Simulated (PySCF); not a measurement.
# The cost of calculations on GdSF

GdSF has 3 atoms, and is taken here with a charge of −1 and with spin multiplicity 1. A run at the B3LYP level (63 basis functions) finished in 1.7 s in PySCF, on 2 threads of an Arm Neoverse V2, building on an earlier run. Every run below took under ten seconds.

Neighbour distances: Gd–S 2.59 Å, Gd–F 2.18 Å. Single points with forces, computed with PySCF 2.14.0. Settings: Gd lcecp-0-SVP with ECP54, S def2-SVP, F def2-SVP (63 functions); density fitting; 8 f electrons in the core, outside the multiplicity; started from an earlier run. Each run used 2 threads of an Arm Neoverse V2.

| Method | Energy (hartree) | HOMO–LUMO gap (eV) | Wall time |
| --- | --- | --- | --- |
| BP86 | −527.95993 | 0.83 | 2.1 s |
| B3LYP | −527.88895 | 1.75 | 1.7 s |

No cost ratio is given, because of a start from an earlier run. The highest filled level lies above zero in at least one run, where the extra charge is then held only by the finite basis.

The B3LYP run was launched with `OMP_NUM_THREADS=2 python run.py`.

Times are wall-clock times, each measured once on a shared host, where other jobs can slow it. The results hold for the settings shown, and need not be converged.
